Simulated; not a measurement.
# The cost of calculations on Bi4Te

Bi4Te has 5 atoms, and is taken here with a charge of −1 and with spin multiplicity 2. A run at the RPA@PBE/def2-TZVPD level (283 basis functions) needed 39 s, on 4 threads of an Arm Neoverse V2, building on an earlier run.

Neighbour distances: Bi–Bi 3.02 to 3.12 Å, Bi–Te 2.86 to 3.46 Å. Single points, computed with an electronic-structure code. Settings: def2-TZVPD (283 functions); unrestricted; no search from other starts; core potential; started from an earlier run. Each run used 4 threads of an Arm Neoverse V2.

| Method | Energy (hartree) | Correlation energy (hartree) | Wall time | Notes |
| --- | --- | --- | --- | --- |
| PBE-D4 | −1126.99232 | – | 12 s | also forces |
| r²SCAN-D4 | −1127.36644 | – | 24 s |  |
| B3LYP-D4 | −1127.25538 | – | 26 s |  |
| PBE0-D4 | −1126.89050 | – | 25 s |  |
| r²SCANh-D4 | −1127.26128 | – | 39 s |  |
| MP2 | −1123.67603 | −2.20865 | 39 s | 20 frozen orbitals |
| RPA@PBE | −1124.09334 | −2.71385 | 39 s | 20 frozen orbitals |

No ratio to PBE-D4 is drawn for the higher levels, since the runs differ in settings. ⟨S²⟩ of the unrestricted determinant reaches 1.48, against 0.75 for a pure spin state.

The RPA@PBE run was launched with `dft run in.yaml --threads 4 --pin off --events-out ev --progress --plain --max-ram 4787MiB`.

Each time is the wall time of a single run on a host shared with other jobs, which makes it rough. The program was a development build of December 2026, and later builds may differ in speed. The results hold for the settings shown, and need not be converged.
